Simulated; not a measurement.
# C22H24O3Si2 at 3 levels of theory: results, times and hardware

C22H24O3Si2 (SMILES C[Si](C)(C)C#Cc1ccc(-c2ccc(-c3ccc(C#C[Si](C)(C)C)o3)o2)o1) has 51 atoms, and is taken here as neutral and with spin multiplicity 1. A run at the PBE0-D4/def2-TZVP level (993 basis functions) took 4.5 s, on one NVIDIA H100 GPU and 2 threads of an AMD EPYC 7R13 (Zen 3), building on an earlier run. Every run below took under ten seconds.

Neighbour distances: Si–C 1.85 to 1.89 Å, C–O 1.36 to 1.38 Å, C–C 1.24 to 1.43 Å, C–H 1.09 to 1.11 Å. Single points, computed with an electronic-structure code. Settings: def2-TZVP (993 functions); no search from other starts; density fitting; started from an earlier run. Each run used one NVIDIA H100 GPU and 2 threads of an AMD EPYC 7R13 (Zen 3).

| Method | Energy (hartree) | HOMO–LUMO gap (eV) | Dipole (D) | Wall time | Notes |
| --- | --- | --- | --- | --- | --- |
| PBE-D4 | −1656.23488 | 2.03 | 0.39 | 7.0 s | also forces |
| r²SCAN-D4 | −1657.18076 | 2.15 | 0.49 | 8.5 s | also forces |
| PBE0-D4 | −1656.34885 | 3.39 | – | 4.5 s |  |

No ratio to PBE-D4 is drawn for r²SCAN-D4 or PBE0-D4, because of different settings or a start from an earlier run.

The PBE0-D4 run was launched with `dft run in.yaml --threads 2 --pin off --events-out ev --progress --plain --max-ram 20480MiB --backend cuda --devices 0, --max-vram 18GiB`.

Each time is the wall time of a single run on a host shared with other jobs, which makes it rough. Other jobs may have used the GPU too. The program was a development build of December 2026, and later builds may differ in speed. Results belong to these settings; their convergence is not shown here.
